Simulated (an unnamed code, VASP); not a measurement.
# Timings for In3Se: PBE, HSE06 and more

The system is a crystal of composition In3Se. A relaxation of cell and atoms at the HSE06 level (4 atoms, 4×4×4 k mesh) needed 69 s in the unnamed code, on one NVIDIA H100 GPU and 2 threads of an AMD EPYC 7R13 (Zen 3).

Starting cell: 4 atoms, space group Pm-3m, edges of 4.804 Å, angles of 90°, 27.71 Å³ per atom. Relaxations of cell and atoms, computed with the unnamed code. Settings: no spin polarisation.

| Method | Basis | k mesh | Relaxed volume (Å³/atom) | Gap (eV) | Wall time | Hardware | Notes |
| --- | --- | --- | --- | --- | --- | --- | --- |
| PBE | PAW, 420 eV | 10×10×10 | 27.48 | none | 52 s | 1 thread, AMD EPYC 7R43 (Zen 3) |  |
| r²SCAN | PAW, 500 eV | 10×10×10 | 26.68 | none | 2.2 min | 1 thread, Arm Neoverse V2 | also fields on a grid |
| HSE06 | PAW, 420 eV | 4×4×4 | 27.02 | none | 69 s | 1 × NVIDIA H100 + 2 threads, AMD EPYC 7R13 (Zen 3) |  |
| PBE0 | PAW, 420 eV | 4×4×4 | 27.36 | none | 73 s | 1 × NVIDIA H100 + 2 threads, AMD EPYC 7R13 (Zen 3) |  |

No ratio to PBE is drawn for r²SCAN, HSE06 or PBE0, since the runs differ in hardware and settings.

The cell is the same as at the start above. Single points with fields on a grid, computed with VASP 6.6.1. Settings: plane waves to 520 eV with PAW (In_d, Se); a 3×3×3 k mesh; no spin polarisation. Each one ran with 1 MPI rank on an AMD EPYC 7R13 (Zen 3).

| Method | Gap (eV) | Pressure (GPa) |
| --- | --- | --- |
| RPBE | none | 1.6 |
| r²SCAN | none | −1.0 |
| HSE06 | none | −0.8 |

Each step of the HSE06 (VASP) run was launched with `mpirun -np 1 vasp_std > vasp.out`.

Times are wall-clock times, each measured once on a shared host, where other jobs can slow it. Other jobs may have used the GPU too. The unnamed code was a development build of December 2026, and later builds may differ in speed. Results belong to these settings; their convergence is not shown here.
